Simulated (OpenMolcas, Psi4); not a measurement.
# The cost of calculations on CH4AlClO

CH4AlClO has 8 atoms, and is taken here with a charge of +1 and with spin multiplicity 2. A run at the CCSD(T)/6-31G* level (72 basis functions) finished in 56 s in OpenMolcas, on 1 thread of an AMD EPYC 7R43 (Zen 3).

Neighbour distances include: Al–Cl 2.10 Å, Al–O 1.67 Å, C–O 1.40 Å, Al–H 1.56 Å. Single points, computed with OpenMolcas 26.06. Settings: 6-31G* (72 functions). Hardware for each run: 1 thread of an AMD EPYC 7R43 (Zen 3).

| Method | Energy (hartree) | Wall time | Notes |
| --- | --- | --- | --- |
| PBE | −817.58069 | 99 s | unrestricted |
| revPBE | −817.87144 | 1.9 min | unrestricted |
| M06-L | −818.02247 | 2.0 min | unrestricted |
| r²SCAN | −817.92377 | 2.2 min | unrestricted |
| HF | −816.19194 | 16 s | unrestricted |
| B3LYP | −818.07718 | 61 s | unrestricted |
| M06-2X | −817.93242 | 76 s | unrestricted |
| PBE0 | −817.63935 | 67 s | unrestricted |
| CCSD(T) | −816.69091 | 56 s | 12 frozen orbitals; restricted open-shell |

With matching settings and hardware, r²SCAN took about 1.4 times as long as PBE. No ratio to PBE is drawn for some of the others, because of different settings or possibly different loads on the hosts.

The geometry is the same as above. Single points, run with Psi4 1.11. Settings: 6-31G* (72 functions); unrestricted.

| Method | Energy (hartree) | Correlation energy (hartree) | Notes |
| --- | --- | --- | --- |
| revPBE | −817.87252 | – |  |
| ωB97X | −817.98516 | – | also forces |
| B2PLYP | −817.61868 | – | 12 frozen orbitals; density fitting for correlation |
| MP2 | −816.61143 | −0.45899 | 12 frozen orbitals |
| MP3 | −816.64110 | −0.48866 | 12 frozen orbitals |

No ratio to revPBE is drawn for the higher levels, since the runs differ in hardware or settings.

The CCSD(T) run was launched with `pymolcas test.input > test.log`.

Times are wall-clock times, each measured once on a shared host, where other jobs can slow it. Results belong to these settings; their convergence is not shown here.
